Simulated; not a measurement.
# What r²SCAN and HSE06 cost for Si23As

The system is a supercell of composition Si23As with a charge of +1 per cell. A run at the HSE06 level (24 atoms, 1×1×1 shifted k mesh) finished in 7.9 s, on one NVIDIA H100 GPU and 4 threads of an AMD EPYC 7R13 (Zen 3). Every run below took under a minute.

Cell: 24 atoms, edges of 7.683, 7.683 and 11.525 Å, angles of 60°, 20.04 Å³ per atom. Single points with forces, populations and analysis of states, run with an electronic-structure code. Settings: a 1×1×1 shifted k mesh; no spin polarisation; symmetry off.

| Method | Basis | Gap (eV) | Largest force (eV/Å) | Wall time | Hardware |
| --- | --- | --- | --- | --- | --- |
| r²SCAN | PAW, 500 eV | 1.31 | 0.055 | 11 s | 4 threads, AMD EPYC 7R13 (Zen 3) |
| HSE06 | PAW, 420 eV | – | 0.096 | 7.9 s | 1 × NVIDIA H100 + 4 threads, AMD EPYC 7R13 (Zen 3) |

No cost ratio is given, since the runs differ in hardware and settings. At one k point in this cell, the results of HSE06 may be off.

The HSE06 run was launched with `dft run in.yaml --threads 4 --pin off --max-ram 61750MiB --runs-dir r --events-out ev --progress --plain --backend cuda --devices 0, --max-vram 37GiB`.

Each time is the wall time of a single run on a host shared with other jobs, which makes it rough. Other jobs may have used the GPU too. The times of the program are those of a development build of December 2026. Gaps lie between the cell's highest filled and lowest empty level on the k mesh. The 1×1×1 mesh is coarse, and a denser one would cost more. Results belong to these settings; their convergence is not shown here.
